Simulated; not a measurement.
# CH4NS at 2 levels of theory: results, times and hardware

CH4NS (SMILES C=N[SH2+]) has 7 atoms, and is taken here with a charge of +1 and with spin multiplicity 1. A run at the r²SCAN-D4/def2-SVP level (66 basis functions) needed 2.4 s, on 1 thread of an Intel Xeon at 2.5 GHz (Skylake/Cascade Lake). Every run below took under ten seconds.

Neighbour distances: N–S 1.71 Å, C–N 1.25 Å, S–H 1.36 Å, C–H 1.08 to 1.09 Å. Single points, run with an electronic-structure code. Each run used 1 thread of an Intel Xeon at 2.5 GHz (Skylake/Cascade Lake).

| Method | Basis | Energy (hartree) | Wall time | Notes |
| --- | --- | --- | --- | --- |
| r²SCAN-D4 | def2-SVP (66 functions) | −492.81194 | 2.4 s | no search from other starts |
| HF | STO-3G (23 functions) | −486.35025 | 0.30 s |  |

No cost ratio is given, since the runs differ in settings.

The r²SCAN-D4/def2-SVP run was launched with `dft run input.yaml --threads 1 --pin off --max-ram 2610MiB --events-out events.jsonl --progress --plain --runs-dir runs`.

Times are wall-clock times, each measured once on a host shared with other jobs, which makes it rough. The times of the program are those of a development build of December 2026. Unless noted, its times include a search for a lower state from other starts. Results belong to these settings; their convergence is not shown here.
